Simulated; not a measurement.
Timings for CaHf4Si3O16: PBE, HSE06 and more

The system is a supercell of composition CaHf4Si3O16 with a charge of −2 per cell. A run at the HSE06 level (24 atoms, 1×1×1 shifted k mesh) needed 6.8 s, on one NVIDIA H100 GPU and 2 threads of an AMD EPYC 7R13 (Zen 3), building on an earlier run. Every run below took under ten seconds.

Cell: 24 atoms, edges of 6.647, 6.647 and 6.015 Å, angles of 90°, 11.07 Å³ per atom. Single points with forces, computed with an electronic-structure code. Settings: a 1×1×1 shifted k mesh; no spin polarisation. Each one ran with one NVIDIA H100 GPU and 2 threads of an AMD EPYC 7R13 (Zen 3).

Method  Basis                         Gap (eV)  Largest force (eV/Å)  Wall time  Notes
PBE     PAW (an earlier set), 550 eV  4.59      0.019                 2.0 s
r²SCAN  PAW (an earlier set), 500 eV  5.05      0.371                 2.0 s
HSE06   PAW (an earlier set), 420 eV  6.31      0.489                 6.8 s      started from an earlier run; also populations and analysis of states

No ratio to PBE is drawn for r²SCAN or HSE06, since the runs differ in settings.

Each time is the wall time of a single run on a host shared with other jobs, which makes it rough. Other jobs may have used the GPU too. The times of the program are those of a development build of December 2026. Gaps lie between the cell's highest filled and lowest empty level on the k mesh. The 1×1×1 mesh is coarse, and a denser one would cost more. Results belong to these settings; their convergence is not shown here.
